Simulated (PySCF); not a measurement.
# C4H4O: results and run times by method

C4H4O (SMILES C#CC(C)=O) has 9 atoms, and is taken here as neutral and with spin multiplicity 1. An NMR calculation at the PBE0/pcSseg-2 level (236 basis functions) took 31 s in PySCF, on 1 thread of an Arm Neoverse N1. Every run below took under a minute.

Neighbour distances: C–O 1.21 Å, C–C 1.20 to 1.50 Å, C–H 1.07 to 1.09 Å. NMR calculations, run with PySCF 2.14.0 (with in-house routines). Settings: pcSseg-2 (236 functions); density fitting. Each one ran with 1 thread of an Arm Neoverse N1.

| Method | Mean C shielding (ppm) | Mean H shielding (ppm) | HOMO–LUMO gap (eV) | Wall time | Notes |
| --- | --- | --- | --- | --- | --- |
| KT3 | 91.5 | 29.20 | 3.70 | 42 s |  |
| B97-2 | 86.9 | 29.21 | 5.78 | 28 s |  |
| PBE0 | 85.2 | 29.09 | 6.14 | 31 s | also field gradients |
| ωB97X-D | 84.8 | 29.20 | 9.89 | 37 s |  |

On like hardware and at like settings, ωB97X-D took about 0.86 times as long as KT3. A ratio under one can come from fewer iterations or a quieter host. No ratio to KT3 is drawn for PBE0, since the runs differ in settings.

Times are wall-clock times, each measured once on a shared host, where other jobs can slow it. The results hold for the settings shown, and need not be converged.
